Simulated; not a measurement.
# How long does r²SCAN take for In7GaP8?

The system is a periodic cell of composition In7GaP8. A run at the r²SCAN level (64 atoms, 1×1×1 shifted k mesh) finished in 9.4 s, on one NVIDIA H100 GPU and 4 threads of an AMD EPYC 7R13 (Zen 3). Every run below took under a minute.

Cell: 64 atoms, space group P1, edges of 11.645 Å, angles of 90°, 24.68 Å³ per atom. Single point with forces, populations and analysis of states, run with an electronic-structure code. Settings: plane waves to 500 eV with PAW; a 1×1×1 shifted k mesh; no spin polarisation; symmetry off. r²SCAN took 9.4 s on one NVIDIA H100 GPU and 4 threads of an AMD EPYC 7R13 (Zen 3). Result: gap 2.06 eV, largest force 0.042 eV/Å.

Starting cell: 64 atoms, space group P1, edges of 11.651 Å, angles of 90°, 24.71 Å³ per atom. Relaxation of the atoms and part of the cell, run with an electronic-structure code. Further output: populations and fields on a grid. Settings: plane waves to 420 eV with PAW; a 1×1×1 shifted k mesh; no spin polarisation; symmetry off. PBEsol took 12 s on one NVIDIA H100 GPU and 4 threads of an AMD EPYC 7R13 (Zen 3). Result: relaxed volume 24.68 Å³/atom, gap 1.60 eV.

The r²SCAN run was launched with `dft run in.yaml --threads 4 --pin off --max-ram 42750MiB --runs-dir r --events-out ev --progress --plain --backend cuda --devices 0, --max-vram 37GiB`.

Each time is the wall time of a single run on a shared host, where other jobs can slow it. Other jobs may have used the GPU too. The times of the program are those of a development build of December 2026. Gaps are read on the k mesh, which can miss the band edges. Results belong to these settings; their convergence is not shown here.
